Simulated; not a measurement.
# Cu2Cl2: results and run times by method

Cu2Cl2 has 4 atoms, and is taken here as neutral and with spin multiplicity 3, which need not be its ground state. A run at the PBE0-D4/def2-TZVP level (164 basis functions) needed 11 s, on 4 threads of an Arm Neoverse V2, building on an earlier run. Every run below took under a minute.

Neighbour distances: Cu–Cu 2.67 Å, Cu–Cl 2.14 to 2.48 Å. Single points, run with an electronic-structure code. Settings: unrestricted; no search from other starts. Each one ran with 4 threads of an Arm Neoverse V2.

| Method | Basis | Energy (hartree) | Wall time | Notes |
| --- | --- | --- | --- | --- |
| BLYP-D4 | def2-TZVP (164 functions) | −4201.73508 | 4.5 s | started from an earlier run |
| PBE-D4 | def2-TZVP (164 functions) | −4200.68016 | 4.0 s | started from an earlier run |
| r²SCAN-D4 | def2-TZVP (164 functions) | −4201.45423 | 11 s | started from an earlier run |
| HF | STO-3G (54 functions) | −4150.23001 | 2.8 s |  |
| BHLYP-D4 | def2-TZVP (164 functions) | −4201.41278 | 12 s | started from an earlier run |
| PBE0-D4 | def2-TZVP (164 functions) | −4200.73328 | 11 s | started from an earlier run |

No ratio to PBE-D4/def2-TZVP is drawn for r²SCAN-D4/def2-TZVP, BHLYP-D4/def2-TZVP or PBE0-D4/def2-TZVP, because of a start from an earlier run. ⟨S²⟩ of the unrestricted determinant reaches 4.23, against 2.00 for a pure spin state.

The PBE0-D4/def2-TZVP run was launched with `dft run in.yaml --threads 4 --pin off --events-out ev --progress --plain --max-ram 4787MiB`.

Each time is the wall time of a single run on a host shared with other jobs, which makes it rough. The times of the program are those of a development build of December 2026. The results hold for the settings shown, and need not be converged.
